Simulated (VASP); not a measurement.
# AlN (F-43m) in VASP: a series of runs, part 3 of 3

VASP 6.6.1. The steps go on from the part before.

### 5 Elastic constants, PBE

This run uses another cell than the first one, of 10.41 Å³/atom, 0.956 times its volume.

The input, INCAR:

```
SYSTEM = AlN
ALGO     = Normal         ! electronic algorithm
EDIFF    = 1E-8           ! SCF threshold, eV
ENCUT    = 600            ! plane-wave cutoff, eV
GGA      = PE             ! functional
IBRION   = 6              ! ionic algorithm
ISIF     = 3              ! what is computed and relaxed
ISMEAR   = 0              ! smearing method
LASPH    = .TRUE.         ! aspherical terms in the spheres
LCHARG   = .TRUE.         ! write CHGCAR
LREAL    = .FALSE.        ! projectors in reciprocal space
LWAVE    = .FALSE.        ! write WAVECAR
NELM     = 100            ! most SCF steps
NFREE    = 2            
NSW      = 1              ! ionic steps
POTIM    = 0.015          ! step
PREC     = Accurate       ! precision mode
SIGMA    = 0.01           ! smearing width, eV
```

The input, KPOINTS:

```
k-points
0
G
  10 10 10
  0 0 0
```

The input, POSCAR:

```
AlN
1.0
    0.0000000000      2.1835316753      2.1835316753
    2.1835316753      0.0000000000      2.1835316753
    2.1835316753      2.1835316753      0.0000000000
Al N
1 1
Direct
    0.0000000000      0.0000000000      0.0000000000
    0.7500000000      0.7500000000      0.7500000000
```

Potentials or basis: VASP PAW PBE potentials, release 64 (Al, N).

Run with:

```
cat potpaw_PBE.64/Al/POTCAR potpaw_PBE.64/N/POTCAR > POTCAR
mpirun -np 1 vasp_std > vasp.out
```

OUTCAR:

```text
SYSTEM = AlN
   EDIFF = 1E-8
   ENCUT = 600
   GGA = PE
   IBRION = 6
   ISIF = 3
   ISMEAR = 0
   LASPH = .TRUE.
   LREAL = .FALSE.
   NELM = 100
   NFREE = 2
   NSW = 1
   POTIM = 0.015
   PREC = Accurate

 ion  position               nearest neighbor table
   1  0.000  0.000  0.000-   2 1.89   2 1.89   2 1.89   2 1.89
   2  0.750  0.750  0.750-   1 1.89   1 1.89   1 1.89   1 1.89

  LATTYP: Found a face centered cubic cell.
 ALAT       =     4.3670633506

  Lattice vectors:

 A1 = (   0.0000000000,   2.1835316753,   2.1835316753)
 A2 = (   2.1835316753,   0.0000000000,   2.1835316753)
 A3 = (   2.1835316753,   2.1835316753,   0.0000000000)

Analysis of symmetry for initial positions (statically):
=====================================================================
 Subroutine PRICEL returns:
 Original cell was already a primitive cell.

 Routine SETGRP: Setting up the symmetry group for a
 face centered cubic supercell.

 Subroutine GETGRP returns: Found 24 space group operations
 (whereof 24 operations were pure point group operations)
 out of a pool of 48 trial point group operations.

The static configuration has the point symmetry T_d .

Analysis of symmetry for dynamics (positions and initial velocities):
[... 633 lines left out ...]
  -------------------------------------------------------------------------------------
  Total        0.5989384      0.6047099      0.6047099      0.0000000     -0.1400839      0.0000000
  in kB       46.0876148     46.5317295     46.5317295      0.0000000    -10.7792958      0.0000000
  external PRESSURE =      46.3836913 kB  Pullay stress =       0.0000000 kB
[... 17 lines left out ...]
  FREE ENERGIE OF THE ION-ELECTRON SYSTEM (eV)
  ---------------------------------------------------
  free  energy   TOTEN  =       -14.8399056799 eV

  energy  without entropy=      -14.8399056799  energy(sigma->0) =      -14.83990568

 INTERNAL STRAIN TENSORS FROM STRAINED CELLS
 ============================================

 INTERNAL STRAIN TENSOR FOR ION    1 for displacements in x,y,z  (eV/Angst):
          X           Y           Z          XY          YZ          ZX
  --------------------------------------------------------------------------------
  x     0.00000    -0.00000    -0.00000     0.00000    -9.33991     0.00000
  y     0.00000     0.00000    -0.00000     0.00000     0.00000    -9.33896
  z     0.00000    -0.00000    -0.00000    -9.33949    -0.00000     0.00000

 INTERNAL STRAIN TENSORS FROM DISPLACED ATOMS
 ============================================

 INTERNAL STRAIN TENSOR FOR ION    1 for displacements in x,y,z  (eV/Angst):
          X           Y           Z          XY          YZ          ZX
  --------------------------------------------------------------------------------
  x     0.00000     0.00000     0.00000     0.00000    -9.33517     0.00000
  y    -0.00000     0.00000    -0.00000     0.00000     0.00000    -9.33517
  z     0.00000     0.00000     0.00000    -9.33517     0.00000     0.00000

 INTERNAL STRAIN TENSOR FOR ION    2 for displacements in x,y,z  (eV/Angst):
          X           Y           Z          XY          YZ          ZX
  --------------------------------------------------------------------------------
  x    -0.00000     0.00000     0.00000     0.00000     9.33467     0.00000
  y     0.00000    -0.00000     0.00000     0.00000     0.00000     9.33467
  z     0.00000     0.00000    -0.00000     9.33467     0.00000     0.00000

 Eigenvectors and eigenvalues of the dynamical matrix
 ----------------------------------------------------

   1 f  =   19.751359 THz   124.101447 2PiTHz  658.834412 cm-1    81.685020 meV
             X         Y         Z           dx          dy          dz
      0.000000  0.000000  0.000000     0.000000    0.584556    0.000000
      3.275298  3.275298  3.275298     0.000000   -0.811353    0.000000
[... 21 lines left out ...]
   6 f/i=    0.001425 THz     0.008954 2PiTHz    0.047537 cm-1     0.005894 meV
             X         Y         Z           dx          dy          dz
      0.000000  0.000000  0.000000     0.000000    0.000000    0.811353
      3.275298  3.275298  3.275298     0.000000    0.000000    0.584556

--------------------------------------------------------------------------------------------------------

 ELASTIC MODULI CONTR FROM IONIC RELAXATION (kBar)
 Direction    XX          YY          ZZ          XY          YZ          ZX
 --------------------------------------------------------------------------------
 XX          -0.0000     -0.0000     -0.0000      0.0000      0.0000     -0.0000
 YY          -0.0000     -0.0000     -0.0000      0.0000      0.0000      0.0000
 ZZ          -0.0000     -0.0000     -0.0000      0.0000      0.0000     -0.0000
 XY           0.0000      0.0000      0.0000   -455.7072      0.0000      0.0000
 YZ           0.0000      0.0000      0.0000      0.0000   -455.7072      0.0000
 ZX          -0.0000      0.0000     -0.0000      0.0000      0.0000   -455.7072
 --------------------------------------------------------------------------------

 TOTAL ELASTIC MODULI (kBar)
 Direction    XX          YY          ZZ          XY          YZ          ZX
 --------------------------------------------------------------------------------
 XX        2939.5677   1639.1675   1639.1675      0.0000      0.0000     -0.0000
 YY        1639.1675   2939.5677   1639.1675      0.0000      0.0000      0.0000
 ZZ        1639.1675   1639.1675   2939.5677      0.0000      0.0000     -0.0000
 XY           0.0000      0.0000      0.0000   1839.4825      0.0000      0.0000
 YZ           0.0000      0.0000      0.0000      0.0000   1839.4825      0.0000
 ZX          -0.0000      0.0000     -0.0000      0.0000      0.0000   1839.4825
 --------------------------------------------------------------------------------
```

Run time: 7.2 min. Hardware: 1 thread of Intel Xeon Platinum 8375C at 2.90GHz (Ice Lake), shared host; peak memory 0.27 GiB.

What came out:

```yaml
Elastic_constants_C11_C12_C44: 299, 169, 184 GPa
Voigt_bulk_modulus: 212 GPa
Highest_phonon_frequency_at_Γ_LO-TO_splitting_left_out: 659 cm⁻¹
```

Phonon frequencies in cm⁻¹ (negative: imaginary):
| q point | frequencies |
| --- | --- |
| (0.000, 0.000, 0.000) | 0 0 0 659 659 659 |

Elastic tensor in Voigt notation (GPa, in the Cartesian axes of the cell as first typed):
```
299 169 169   0   0   0
169 299 169   0   0   0
169 169 299   0   0   0
  0   0   0 184   0   0
  0   0   0   0 184   0
  0   0   0   0   0 184
```

Clamped-ion elastic tensor (GPa):
```
299 169 169   0   0   0
169 299 169   0   0   0
169 169 299   0   0   0
  0   0   0 230   0   0
  0   0   0   0 230   0
  0   0   0   0   0 230
```

On the elastic constants: the cell is under a pressure of 4.6 GPa, the mean of the first three numbers on OUTCAR's first "in kB" line. That line isn't among those quoted here. By convention, VASP's IBRION = 6 tables give the curvature of the energy in logarithmic strain, while the moduli and stability follow from the slopes of stress against strain. In a stressed cell the two differ by the pressure in the nine constants of the upper-left block (C11, C12, …, C33). So 4.6 GPa was added to those nine, and the others, such as C44, are unchanged. That makes C11 299 GPa in place of 294, and the Voigt bulk modulus 212 GPa in place of 207. The table in the OUTCAR excerpt is as VASP printed it.

Caveat: the cell is under stress, which shifts elastic constants.

### 6 Phonons, PBE

This run uses another cell than the first one, of 10.56 Å³/atom, 0.970 times its volume.

The input, INCAR:

```
PREC = Accurate
ENCUT = 520
EDIFF = 1E-8
ISMEAR = 0
SIGMA = 0.01
LREAL = F
LASPH = T
NELM = 80
ALGO = Normal
ISIF = 2
LWAVE = F
LCHARG = F
GGA = PE
NBANDS = 11
IBRION = 8
NSW = 1
LEPSILON = T
```

The input, KPOINTS:

```
Automatic mesh
0
Gamma
  10 10 10
```

The input, POSCAR:

```
AlN
1.0
    0.0000000000      2.1941407968      2.1941407968
    2.1941407968      0.0000000000      2.1941407968
    2.1941407968      2.1941407968      0.0000000000
Al N
1 1
Direct
    0.0000000000      0.0000000000      0.0000000000
    0.7500000000      0.7500000000      0.7500000000
```

Potentials or basis: VASP PAW PBE potentials, release 64 (Al, N).

Run with:

```
cat potpaw_PBE.64/Al/POTCAR potpaw_PBE.64/N/POTCAR > POTCAR
mpirun -np 1 vasp_std > vasp.out
```

OUTCAR:

```text
PREC = Accurate
   ENCUT = 520
   EDIFF = 1E-8
   ISMEAR = 0
   LREAL = F
   LASPH = T
   NELM = 80
   ISIF = 2
   GGA = PE
   IBRION = 8
   NSW = 1
   LEPSILON = T

 ion  position               nearest neighbor table
   1  0.000  0.000  0.000-   2 1.90   2 1.90   2 1.90   2 1.90
   2  0.750  0.750  0.750-   1 1.90   1 1.90   1 1.90   1 1.90

  LATTYP: Found a face centered cubic cell.
 ALAT       =     4.3882815936

  Lattice vectors:

 A1 = (   0.0000000000,   2.1941407968,   2.1941407968)
 A2 = (   2.1941407968,   0.0000000000,   2.1941407968)
 A3 = (   2.1941407968,   2.1941407968,   0.0000000000)

Analysis of symmetry for initial positions (statically):
=====================================================================
 Subroutine PRICEL returns:
 Original cell was already a primitive cell.

[... 636 lines left out ...]
  z     0.00000     0.00000    -0.00000     8.51750     0.00000     0.00000

 SECOND DERIVATIVES (NOT SYMMETRIZED)
 ------------------------------------
               1X          1Y          1Z          2X          2Y          2Z
  1X   -14.104682    0.000000    0.000000   14.104682    0.000000    0.000000
  1Y     0.000000  -14.104682    0.000000    0.000000   14.104682    0.000000
  1Z     0.000000    0.000000  -14.104682    0.000000    0.000000   14.104682
  2X    14.100771    0.000000    0.000000  -14.100771    0.000000    0.000000
  2Y     0.000000   14.100771    0.000000    0.000000  -14.100771    0.000000
  2Z     0.000000    0.000000   14.100771    0.000000    0.000000  -14.100771

 Eigenvectors and eigenvalues of the dynamical matrix
 ----------------------------------------------------

   1 f  =   19.336629 THz   121.495621 2PiTHz  645.000505 cm-1    79.969835 meV
             X         Y         Z           dx          dy          dz
      0.000000  0.000000  0.000000     0.000000    0.584551    0.000000
      3.291211  3.291211  3.291211     0.000000   -0.811357    0.000000
[... 21 lines left out ...]
   6 f/i=    0.001272 THz     0.007990 2PiTHz    0.042419 cm-1     0.005259 meV
             X         Y         Z           dx          dy          dz
      0.000000  0.000000  0.000000     0.000000    0.000000    0.811357
      3.291211  3.291211  3.291211     0.000000    0.000000    0.584551

--------------------------------------------------------------------------------------------------------

 MACROSCOPIC STATIC DIELECTRIC TENSOR IONIC CONTRIBUTION
 ------------------------------------------------------
           3.906052     0.000000     0.000000
           0.000000     3.906052     0.000000
           0.000000     0.000000     3.906052
 ------------------------------------------------------

 ELASTIC MODULI CONTR FROM IONIC RELAXATION (kBar)
 Direction    XX          YY          ZZ          XY          YZ          ZX
 --------------------------------------------------------------------------------
 XX          -0.0000      0.0000      0.0000     -0.0000      0.0000      0.0000
 YY           0.0000     -0.0000      0.0000     -0.0000     -0.0000     -0.0000
 ZZ           0.0000      0.0000     -0.0000      0.0000     -0.0000      0.0000
 XY          -0.0000     -0.0000      0.0000   -366.1655      0.0000      0.0000
 YZ           0.0000     -0.0000     -0.0000      0.0000   -366.1655      0.0000
 ZX           0.0000     -0.0000      0.0000      0.0000      0.0000   -366.1655
 --------------------------------------------------------------------------------

 PIEZOELECTRIC TENSOR IONIC CONTR  for field in x, y, z        (C/m^2)
          XX          YY          ZZ          XY          YZ          ZX
  --------------------------------------------------------------------------------
  x     0.00000    -0.00000    -0.00000    -0.00000    -1.12533    -0.00000
  y     0.00000    -0.00000     0.00000    -0.00000     0.00000    -1.12533
  z    -0.00000    -0.00000     0.00000    -1.12533     0.00000    -0.00000
```

OSZICAR:

```text
N       E                     dE             d eps       ncg     rms          rms(c)
DAV:   1     0.112111630119E+02    0.11211E+02   -0.38391E+03  1042   0.602E+02
DAV:   2    -0.162538513786E+02   -0.27465E+02   -0.26590E+02  1222   0.139E+02
DAV:   3    -0.171954589822E+02   -0.94161E+00   -0.94038E+00  1280   0.245E+01
DAV:   4    -0.172005523159E+02   -0.50933E-02   -0.50930E-02  1166   0.195E+00
[... 130 lines left out ...]
RMM:   5    -0.238411754625E+00   -0.52412E-04   -0.15576E-05  6344   0.336E-02    0.217E-03
RMM:   6    -0.238425654718E+00   -0.13900E-04   -0.20200E-07  6577   0.288E-03    0.105E-03
RMM:   7    -0.238421503680E+00    0.41510E-05   -0.82291E-08  6373   0.128E-03    0.937E-05
RMM:   8    -0.238420258081E+00    0.12456E-05   -0.28767E-09  6642   0.133E-04    0.508E-05
RMM:   9    -0.238420251188E+00    0.68936E-08    0.47701E-10  6618   0.615E-05    0.501E-06
 Linear response finished
```

Wall time 4.6 min (1 thread of Intel Xeon 8259CL, shared host); peak memory 0.22 GiB.

What came out:

- Electronic dielectric tensor (diagonal): 4.60
- Born charges (mean of the diagonal): Al +2.54; N -2.54 e
- Highest phonon frequency at Γ, LO-TO splitting left out: 645 cm⁻¹

Phonon frequencies in cm⁻¹ (negative: imaginary):
```csv
q point,frequencies
"(0.000, 0.000, 0.000)",0 0 0 645 645 645
```

Electronic dielectric tensor:
```
4.60 0.00 0.00
0.00 4.60 0.00
0.00 0.00 4.60
```

Born effective charge tensors (e):
atom 1, Al
```
2.54 0.00 0.00
0.00 2.54 0.00
0.00 0.00 2.54
```
atom 2, N
```
-2.54  0.00  0.00
 0.00 -2.54  0.00
 0.00  0.00 -2.54
```

Caveat: the atoms weren't relaxed first, which shifts response properties.
